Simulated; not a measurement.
# How long does CCSD(T) take for AlSiH2TeF?

AlSiH2TeF (SMILES [F][AlH-]1[SiH]=[Te+]1) has 6 atoms, and is taken here as neutral and with spin multiplicity 1. A run at the CCSD(T)/def2-SVP level (86 basis functions) needed 16 s, on 1 thread of an Intel Xeon at 2.5 GHz (Skylake/Cascade Lake). Every run below took under a minute.

Neighbour distances include: Si–Te 2.41 Å, Al–Te 2.66 Å, Al–Si 2.47 Å, Al–F 1.67 Å. Single points, run with an electronic-structure code. Settings: core potential. Each one ran with 1 thread of an Intel Xeon at 2.5 GHz (Skylake/Cascade Lake).

| Method | Basis | Energy (hartree) | Correlation energy (hartree) | Wall time | Notes |
| --- | --- | --- | --- | --- | --- |
| MP2 | def2-TZVPP (193 functions) | −899.50648 | −0.90437 | 20 s | 15 frozen orbitals |
| CCSD(T) | def2-SVP (86 functions) | −898.78012 | −0.50377 | 16 s | 15 frozen orbitals |

No ratio is drawn from the two times, since the runs differ in settings.

Another geometry was used too. Neighbour distances include: Si–Te 2.52 Å, Al–Te 2.60 Å, Al–Si 2.46 Å, Al–F 1.66 Å. Single point, computed with an electronic-structure code. Settings: def2-SVP (86 functions); no search from other starts; core potential. r²SCAN-D4 took 4.5 s on 1 thread of an Intel Xeon at 2.5 GHz (Skylake/Cascade Lake). Result: energy −900.82972 hartree.

The CCSD(T)/def2-SVP run was launched with `dft run input.yaml --threads 1 --pin off --max-ram 2610MiB --events-out events.jsonl --progress --plain --runs-dir runs`.

Times are wall-clock times, each measured once on a shared host, where other jobs can slow it. The program was a development build of December 2026, and later builds may differ in speed. Unless noted, its times include a search for a lower state from other starts. Results belong to these settings; their convergence is not shown here.
